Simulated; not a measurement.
# The cost of calculations on AlSiPH5

AlSiPH5 has 8 atoms, and is taken here with a charge of +1 and with spin multiplicity 1. A run at the r²SCAN-D4/def2-SVP level (79 basis functions) needed 3.6 s, on 1 thread of an Intel Xeon at 2.5 GHz (Skylake/Cascade Lake).

Neighbour distances: Al–P 2.30 Å, Al–Si 2.42 Å, P–H 1.42 Å, Si–H 1.55 Å. No bond of normal length joins AlSiPH3, H and H, which come within 0.82 Å. Single points, computed with an electronic-structure code. Hardware for each run: 1 thread of an Intel Xeon at 2.5 GHz (Skylake/Cascade Lake).
- r²SCAN-D4 (def2-SVP, 79 functions; no search from other starts): 3.6 s; energy −875.54173 hartree, HOMO–LUMO gap 1.21 eV
- HF (STO-3G, 32 functions): 0.45 s; energy −864.18360 hartree

No ratio is drawn from the two times, since the runs differ in settings.

The r²SCAN-D4/def2-SVP run was launched with `dft run input.yaml --threads 1 --pin off --max-ram 2610MiB --events-out events.jsonl --progress --plain --runs-dir runs`.

Times are wall-clock times, each measured once on a shared host, where other jobs can slow it. The times of the program are those of a development build of December 2026. Unless noted, its times include a search for a lower state from other starts. Results belong to these settings; their convergence is not shown here.
